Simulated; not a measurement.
# Timings for CHMgSi: HF and r²SCAN

CHMgSi (SMILES [Mg][C]#[SiH]) has 4 atoms, and is taken here as neutral and with spin multiplicity 2. A run at the r²SCAN-D4/def2-SVP level (55 basis functions) took 5.7 s, on 1 thread of an Intel Xeon at 2.5 GHz (Skylake/Cascade Lake). Every run below took under ten seconds.

Neighbour distances: Si–C 1.71 Å, Mg–C 2.17 Å, Si–H 1.48 Å. Single points, computed with an electronic-structure code. Settings: unrestricted. Each one ran with 1 thread of an Intel Xeon at 2.5 GHz (Skylake/Cascade Lake).

| Method | Basis | Energy (hartree) | Wall time | Notes |
| --- | --- | --- | --- | --- |
| r²SCAN-D4 | def2-SVP (55 functions) | −527.83849 | 5.7 s | no search from other starts |
| HF | STO-3G (24 functions) | −520.42189 | 0.75 s |  |

No ratio is drawn from the two times, since the runs differ in settings. ⟨S²⟩ of the unrestricted determinant reaches 2.03, against 0.75 for a pure spin state.

The r²SCAN-D4/def2-SVP run was launched with `dft run input.yaml --threads 1 --pin off --max-ram 2610MiB --events-out events.jsonl --progress --plain --runs-dir runs`.

Each time is the wall time of a single run on a shared host, where other jobs can slow it. The program was a development build of December 2026, and later builds may differ in speed. Unless noted, its times include a search for a lower state from other starts. The results hold for the settings shown, and need not be converged.
